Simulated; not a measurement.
The cost of calculations on BGeHO

BGeHO (SMILES O[B]=[Ge]) has 4 atoms, and is taken here as neutral and with spin multiplicity 3, which need not be its ground state. A run at the r²SCAN-D4/def2-SVP level (65 basis functions) finished in 3.3 s, on 1 thread of an Arm Neoverse V2.

Neighbour distances: B–Ge 1.90 Å, B–O 1.32 Å, O–H 0.95 Å. Single points, run with an electronic-structure code. Settings: unrestricted. Each one ran with 1 thread of an Arm Neoverse V2.

Method     Basis                    Energy (hartree)  Wall time  Notes
r²SCAN-D4  def2-SVP (65 functions)  −2177.24297       3.3 s      no search from other starts
HF         STO-3G (29 functions)    −2150.45966       0.24 s

No ratio is drawn from the two times, since the runs differ in settings.

The r²SCAN-D4/def2-SVP run was launched with:
    dft run input.yaml --threads 1 --pin off --max-ram 2610MiB --events-out events.jsonl --progress --plain --runs-dir runs

Times are wall-clock times, each measured once on a host shared with other jobs, which makes it rough. The program was a development build of December 2026, and later builds may differ in speed. Unless noted, its times include a search for a lower state from other starts. Results belong to these settings; their convergence is not shown here.
